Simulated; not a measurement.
# The cost of calculations on C5H17N3Si

C5H17N3Si has 26 atoms, and is taken here with a charge of +1 and with spin multiplicity 2. A run at the PBE0-D4/def2-TZVP level (387 basis functions) needed 17 s, on 4 threads of an AMD EPYC 9R45 (Zen 5).

Neighbour distances include: Si–N 1.75 Å, Si–C 1.90 Å, C–N 1.45 Å, C–C 1.53 Å. Single points, computed with an electronic-structure code. Settings: def2-TZVP (387 functions); unrestricted; no search from other starts. Each run used 4 threads of an AMD EPYC 9R45 (Zen 5).

| Method | Energy (hartree) | Wall time | Notes |
| --- | --- | --- | --- |
| PBE-D4 | −653.85929 | 5.5 s | started from an earlier run |
| B97M-V | −654.36399 | 17 s | started from an earlier run |
| PBE0-D4 | −653.91673 | 17 s |  |

No ratio to PBE-D4 is drawn for B97M-V or PBE0-D4, because of different settings or a start from an earlier run.

The PBE0-D4 run was launched with `dft run in.yaml --threads 4 --pin off --events-out ev --progress --plain --max-ram 6963MiB`.

Times are wall-clock times, each measured once on a host shared with other jobs, which makes it rough. The program was a development build of December 2026, and later builds may differ in speed. Results belong to these settings; their convergence is not shown here.
